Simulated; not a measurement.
# The cost of calculations on ZrSiH3O4Cl3

ZrSiH3O4Cl3 has 12 atoms, and is taken here as neutral and with spin multiplicity 1. A run at the CCSD(T)/def2-SVP level (150 basis functions) took 1.7 min, on 8 threads of an Arm Neoverse N1. Every run below took under five minutes.

Neighbour distances: Zr–O 1.91 to 1.99 Å, Si–Cl 2.05 Å, Si–O 1.61 Å, O–H 0.96 Å. Single points, computed with an electronic-structure code. Settings: core potential.

| Method | Basis | Energy (hartree) | Dipole (D) | Wall time | Hardware | Notes |
| --- | --- | --- | --- | --- | --- | --- |
| LDA | def2-TZVPP | −2012.69884 | 4.33 | 4.5 s | 1 × NVIDIA H100 + 2 threads, AMD EPYC 7R13 (Zen 3) | also forces |
| PBE-D4 | def2-TZVPP | −2019.55017 | 4.28 | 4.3 s | 1 × NVIDIA H100 + 2 threads, AMD EPYC 7R13 (Zen 3) | also forces |
| B97M-V | def2-TZVPP | −2020.03714 | 4.25 | 7.5 s | 1 × NVIDIA H100 + 2 threads, AMD EPYC 7R13 (Zen 3) | also forces |
| r²SCAN-D4 | def2-TZVPP | −2020.32307 | 4.33 | 4.1 s | 1 × NVIDIA H100 + 2 threads, AMD EPYC 7R13 (Zen 3) | also forces |
| B3LYP-D4 | def2-TZVPP | −2020.64888 | 4.26 | 5.4 s | 1 × NVIDIA H100 + 2 threads, AMD EPYC 7R13 (Zen 3) | also forces |
| PBE0-D4 | def2-TZVPP | −2019.65229 | 4.29 | 4.6 s | 1 × NVIDIA H100 + 2 threads, AMD EPYC 7R13 (Zen 3) | also forces |
| ωB97M-V | def2-TZVPP | −2020.30814 | 4.27 | 6.1 s | 1 × NVIDIA H100 + 2 threads, AMD EPYC 7R13 (Zen 3) | also forces |
| PBE-QIDH | def2-TZVPP | −2019.21525 | – | 6.0 s | 1 × NVIDIA H100 + 2 threads, AMD EPYC 7R13 (Zen 3) |  |
| MP2 | def2-TZVPP | −2017.84764 | – | 5.2 s | 1 × NVIDIA H100 + 2 threads, AMD EPYC 7R13 (Zen 3) |  |
| CCSD(T) | def2-SVP (150 functions) | −2016.44989 | – | 1.7 min | 8 threads, Arm Neoverse N1 |  |
| CCSD(T) | def2-TZVPP | −2017.97136 | – | 28 s | 1 × NVIDIA H100 + 2 threads, AMD EPYC 7R13 (Zen 3) |  |

No ratio to PBE-D4/def2-TZVPP is drawn for the higher levels, because of different hardware or settings or a GPU on a shared host.

The CCSD(T)/def2-SVP run was launched with `dft run input.yaml --threads 8 --pin off --max-ram 18432MiB --backend cpu --events-out ev --progress --plain --runs-dir out`.

Times are wall-clock times, each measured once on a shared host, where other jobs can slow it. Other jobs may have used the GPU too. The times of the program are those of a development build of December 2026. Unless noted, its times include a search for a lower state from other starts. The results hold for the settings shown, and need not be converged.
